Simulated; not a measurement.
# Timings for CH6AlGaSi: HF and r²SCAN

CH6AlGaSi has 10 atoms, and is taken here as neutral and with spin multiplicity 1. A run at the r²SCAN-D4/def2-SVP level (112 basis functions) took 2.5 s, on 2 threads of an Arm Neoverse V1. Every run below took under ten seconds.

Neighbour distances include: Ga–Al 2.69 Å, Al–Si 2.49 Å, Si–C 2.02 Å, Al–C 1.94 Å. Single points, computed with an electronic-structure code. Hardware for each run: 2 threads of an Arm Neoverse V1.
- r²SCAN-D4 (def2-SVP, 112 functions; no search from other starts): 2.5 s; energy −2497.91593 hartree
- HF (STO-3G, 47 functions): 2.1 s; energy −2466.24344 hartree

No cost ratio is given, since the runs differ in settings.

The r²SCAN-D4/def2-SVP run was launched with `dft run input.yaml --threads 2 --pin off --max-ram 4350MiB --events-out events.jsonl --progress --plain --runs-dir runs`.

Times are wall-clock times, each measured once on a host shared with other jobs, which makes it rough. The program was a development build of December 2026, and later builds may differ in speed. Unless noted, its times include a search for a lower state from other starts. Results belong to these settings; their convergence is not shown here.
